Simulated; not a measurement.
# How long does CCSDT(Q) take for WNH?

WNH has 3 atoms, and is taken here as neutral and with spin multiplicity 7, which need not be its ground state. A run at the CCSDT(Q)/def2-TZVPP level (101 basis functions) took 62 s, on one NVIDIA H100 GPU and 2 threads of an AMD EPYC 7R13 (Zen 3). Every run below took under five minutes.

Neighbour distances: W–N 2.06 Å, N–H 1.03 Å. Single points, run with an electronic-structure code. Settings: unrestricted; core potential.

| Method | Basis | Energy (hartree) | Correlation energy (hartree) | Wall time | Hardware | Notes |
| --- | --- | --- | --- | --- | --- | --- |
| PBE | def2-TZVPP (101 functions) | −122.23772 | – | 11 s | 1 × NVIDIA H100 + 2 threads, AMD EPYC 7R13 (Zen 3) |  |
| r²SCAN | def2-TZVPP (101 functions) | −122.28728 | – | 6.5 s | 1 × NVIDIA H100 + 2 threads, AMD EPYC 7R13 (Zen 3) |  |
| HF | def2-TZVPP (101 functions) | −121.36914 | – | 7.0 s | 1 thread, AMD EPYC 7R13 (Zen 3) |  |
| B3LYP | def2-TZVPP (101 functions) | −122.28645 | – | 4.9 s | 1 × NVIDIA H100 + 2 threads, AMD EPYC 7R13 (Zen 3) |  |
| PBE0 | def2-TZVPP (101 functions) | −122.19940 | – | 6.5 s | 1 × NVIDIA H100 + 2 threads, AMD EPYC 7R13 (Zen 3) |  |
| ωB97M-V | def2-TZVPP (101 functions) | −122.15053 | – | 9.5 s | 1 × NVIDIA H100 + 2 threads, AMD EPYC 7R13 (Zen 3) |  |
| B2PLYP | def2-TZVPP (101 functions) | −122.02227 | – | 7.5 s | 1 × NVIDIA H100 + 2 threads, AMD EPYC 7R13 (Zen 3) | 5 frozen orbitals |
| MP2 | def2-SVP (51 functions) | −121.48790 | −0.20434 | 2.6 s | 1 thread, Intel Xeon Platinum 8488C (Sapphire Rapids) | 5 frozen orbitals; also forces |
| RPA@PBE | def2-TZVPP (101 functions) | −121.83838 | −0.50044 | 14 s | 1 × NVIDIA H100 + 2 threads, AMD EPYC 7R13 (Zen 3) | 5 frozen orbitals |
| CCSD(T) | def2-TZVPP (101 functions) | −121.66741 | −0.29827 | 34 s | 1 × NVIDIA H100 + 2 threads, AMD EPYC 7R13 (Zen 3) | 5 frozen orbitals |
| CCSD(T) | def2-QZVPP (168 functions) | −121.68922 | −0.31570 | 2.8 min | 1 × NVIDIA H100 + 2 threads, AMD EPYC 7R13 (Zen 3) | 5 frozen orbitals |
| CCSDT(Q) | def2-TZVPP (101 functions) | −121.66939 | −0.30024 | 62 s | 1 × NVIDIA H100 + 2 threads, AMD EPYC 7R13 (Zen 3) | 5 frozen orbitals |

No ratio to PBE/def2-TZVPP is drawn for the higher levels, because of different hardware or settings or searches for a lower state. CCSDT(Q)/def2-TZVPP lies 1.98 millihartree below CCSD(T)/def2-TZVPP. A busy host probably lengthened several of these runs.

The CCSDT(Q)/def2-TZVPP run was launched with `dft run in.yaml --threads 2 --pin off --events-out ev --progress --plain --max-ram 16896MiB --backend cuda --devices 0, --max-vram 18GiB`.

Each time is the wall time of a single run on a host shared with other jobs, which makes it rough. Other jobs may have used the GPU too. The times of the program are those of a development build of December 2026. Unless noted, its times include a search for a lower state from other starts. Results belong to these settings; their convergence is not shown here.
